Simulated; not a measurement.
How long does CCSD(T) take for C2H6N2OSi2?

C2H6N2OSi2 (SMILES C=N[SiH](C#N)O[SiH3]) has 13 atoms, and is taken here as neutral and with spin multiplicity 1. A run at the CCSD(T)/def2-SVP level (136 basis functions) finished in 14 s, on 4 threads of an Arm Neoverse V2. Every run below took under a minute.

Neighbour distances include: Si–O 1.65 to 1.67 Å, Si–N 1.73 Å, Si–C 1.87 Å, C–N 1.16 to 1.26 Å. Single points, computed with an electronic-structure code. Each one ran with 4 threads of an Arm Neoverse V2.

Method   Basis                       Energy (hartree)  Correlation energy (hartree)  Wall time  Notes
MP2      def2-TZVPP (323 functions)  −842.25054        −1.15889                      6.0 s      15 frozen orbitals
CCSD(T)  def2-SVP (136 functions)    −841.58110        −1.02122                      14 s       15 frozen orbitals

No cost ratio is given, since the runs differ in settings.

Another geometry was used too. Neighbour distances include: Si–O 1.62 Å, Si–N 1.73 Å, Si–C 1.87 Å, C–N 1.14 to 1.25 Å. Single point, run with an electronic-structure code. Settings: def2-SVP (136 functions); no search from other starts. r²SCAN-D4 took 1.4 s on 4 threads of an Arm Neoverse V2. Result: energy −843.00542 hartree.

The CCSD(T)/def2-SVP run was launched with:
    dft run input.yaml --threads 4 --pin off --max-ram 7830MiB --events-out events.jsonl --progress --plain --runs-dir runs

Times are wall-clock times, each measured once on a host shared with other jobs, which makes it rough. The times of the program are those of a development build of December 2026. Unless noted, its times include a search for a lower state from other starts. Results belong to these settings; their convergence is not shown here.
